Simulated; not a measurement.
# How long does CCSD(T) take for C2H7ClSi3?

C2H7ClSi3 (SMILES C#C[SiH](Cl)[SiH2][SiH3]) has 13 atoms, and is taken here as neutral and with spin multiplicity 1. A run at the CCSD(T)/def2-SVP level (135 basis functions) took 9.3 s, on 2 threads of an Intel Xeon 6975P-C (Granite Rapids).

Neighbour distances include: Si–Cl 2.08 Å, Si–Si 2.34 to 2.35 Å, Si–C 1.83 Å, C–C 1.22 Å. Single points, run with an electronic-structure code. Each one ran with 2 threads of an Intel Xeon 6975P-C (Granite Rapids).
- MP2 (def2-TZVPP, 328 functions; 22 frozen orbitals): 11 s; energy −1407.03605 hartree, correlation energy −0.85795 hartree
- CCSD(T) (def2-SVP, 135 functions; 22 frozen orbitals): 9.3 s; energy −1406.40183 hartree, correlation energy −0.77860 hartree

No cost ratio is given, since the runs differ in settings.

Another geometry was used too. Neighbour distances include: Si–Cl 2.04 Å, Si–Si 2.31 to 2.33 Å, Si–C 1.85 Å, C–C 1.20 Å. Single point, run with an electronic-structure code. Settings: def2-SVP (135 functions); no search from other starts. r²SCAN-D4 took 1.5 s on 2 threads of an Intel Xeon 6975P-C (Granite Rapids). Result: energy −1408.44383 hartree, HOMO–LUMO gap 5.42 eV.

The CCSD(T)/def2-SVP run was launched with `dft run input.yaml --threads 2 --pin off --max-ram 5220MiB --events-out events.jsonl --progress --plain --runs-dir runs`.

Times are wall-clock times, each measured once on a host shared with other jobs, which makes it rough. The times of the program are those of a development build of December 2026. Unless noted, its times include a search for a lower state from other starts. The results hold for the settings shown, and need not be converged.
